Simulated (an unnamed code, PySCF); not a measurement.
# C4H6GeS2 at 4 levels of theory: results, times and hardware

C4H6GeS2 (SMILES C#[C][GeH]1[S]CC[S]1) has 13 atoms, and is taken here as neutral and with spin multiplicity 1. A run at the CCSD(T)/def2-SVP level (154 basis functions) took 44 s in the unnamed code, on 4 threads of an Arm Neoverse V1.

Neighbour distances include: Ge–S 2.22 to 2.23 Å, Ge–C 1.90 Å, C–S 1.83 Å, C–C 1.22 to 1.51 Å. Single points, computed with the unnamed code. Each one ran with 4 threads of an Arm Neoverse V1.

| Method | Basis | Energy (hartree) | Correlation energy (hartree) | Wall time | Notes |
| --- | --- | --- | --- | --- | --- |
| MP2 | def2-TZVPP (340 functions) | −3026.70291 | −1.23612 | 14 s | 23 frozen orbitals |
| CCSD(T) | def2-SVP (154 functions) | −3025.85087 | −1.10175 | 44 s | 23 frozen orbitals |

No ratio is drawn from the two times, since the runs differ in settings.

Another geometry was used too. Neighbour distances include: Ge–S 2.23 Å, Ge–C 1.91 Å, C–S 1.83 Å, C–C 1.20 to 1.51 Å. TDDFT calculation with polarisability, computed with PySCF 2.14.0 (with in-house routines). Settings: def2-SVPD (220 functions); density fitting; PBE0 (6 singlets and 2 triplets). Result: lowest singlet excitation 4.94 eV, HOMO–LUMO gap 6.34 eV.

Neighbour distances include: Ge–S 2.23 Å, Ge–C 1.91 Å, C–S 1.83 Å, C–C 1.20 to 1.51 Å. Single point, computed with the unnamed code. Settings: def2-SVP (154 functions); no search from other starts. r²SCAN-D4 took 2.7 s on 4 threads of an Arm Neoverse V1. Result: energy −3028.63082 hartree.

The CCSD(T)/def2-SVP run was launched with `dft run input.yaml --threads 4 --pin off --max-ram 7830MiB --events-out events.jsonl --progress --plain --runs-dir runs`.

Times are wall-clock times, each measured once on a host shared with other jobs, which makes it rough. The unnamed code was a development build of December 2026, and later builds may differ in speed. Unless noted, its times include a search for a lower state from other starts. Results belong to these settings; their convergence is not shown here.
